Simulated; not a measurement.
# SrVO3Cl: results and run times by method

The system is a periodic cell of composition SrVO3Cl. A run at the r²SCAN level (24 atoms, 2×4×3 k mesh) finished in 1.9 min, on 1 thread of an Arm Neoverse V2.

Cell: 24 atoms, space group Pnma, edges of 10.246, 5.334 and 7.086 Å, angles of 90°, 16.14 Å³ per atom. Single points with forces, stress, populations and field gradients, run with an electronic-structure code. Settings: a 2×4×3 k mesh; no spin polarisation. Each one ran with 1 thread of an Arm Neoverse V2.
- PBE (plane waves to 420 eV with PAW): 50 s; gap 1.81 eV, pressure −2.7 GPa, largest force 1.109 eV/Å
- r²SCAN (plane waves to 500 eV with PAW): 1.9 min; gap 2.10 eV, pressure −5.8 GPa, largest force 1.681 eV/Å

No cost ratio is given, since the runs differ in settings. The forces show that the atoms are well away from equilibrium.

The r²SCAN run was launched with `dft run input.yaml --threads 1 --pin off --max-ram 2560MiB --backend cpu --events-out ev --progress --plain --runs-dir out`.

Times are wall-clock times, each measured once on a shared host, where other jobs can slow it. The times of the program are those of a development build of December 2026. Gaps are read on the k mesh, which can miss the band edges. The results hold for the settings shown, and need not be converged.
